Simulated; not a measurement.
# How long does CCSD(T) take for CuB7?

CuB7 has 8 atoms, and is taken here as neutral and with spin multiplicity 1. A run at the CCSD(T)/def2-SVPD level (174 basis functions) needed 79 s, on 4 threads of an Arm Neoverse V2, building on an earlier run. Every run below took under five minutes.

Neighbour distances: Cu–B 1.90 Å, B–B 1.54 to 1.77 Å. Single points, run with an electronic-structure code. Settings: no search from other starts. Hardware for each run: 4 threads of an Arm Neoverse V2.

| Method | Basis | Energy (hartree) | Correlation energy (hartree) | HOMO–LUMO gap (eV) | Wall time | Notes |
| --- | --- | --- | --- | --- | --- | --- |
| PBE-D4 | def2-TZVPD (307 functions) | −1813.78280 | – | 0.28 | 7.5 s | started from an earlier run |
| PBE0-D4 | def2-TZVPD (307 functions) | −1813.78261 | – | 1.68 | 10 s |  |
| r²SCANh-D4 | def2-TZVPD (307 functions) | −1814.11642 | – | 0.93 | 19 s | started from an earlier run |
| CCSD(T) | def2-SVPD (174 functions) | −1811.99433 | −0.97303 | – | 79 s | 16 frozen orbitals; started from an earlier run |

No ratio to PBE-D4/def2-TZVPD is drawn for PBE0-D4/def2-TZVPD, r²SCANh-D4/def2-TZVPD or CCSD(T)/def2-SVPD, because of different settings or a start from an earlier run.

The CCSD(T)/def2-SVPD run was launched with `dft run in.yaml --threads 4 --pin off --events-out ev --progress --plain --max-ram 4787MiB`.

Each time is the wall time of a single run on a shared host, where other jobs can slow it. The times of the program are those of a development build of December 2026. The results hold for the settings shown, and need not be converged.
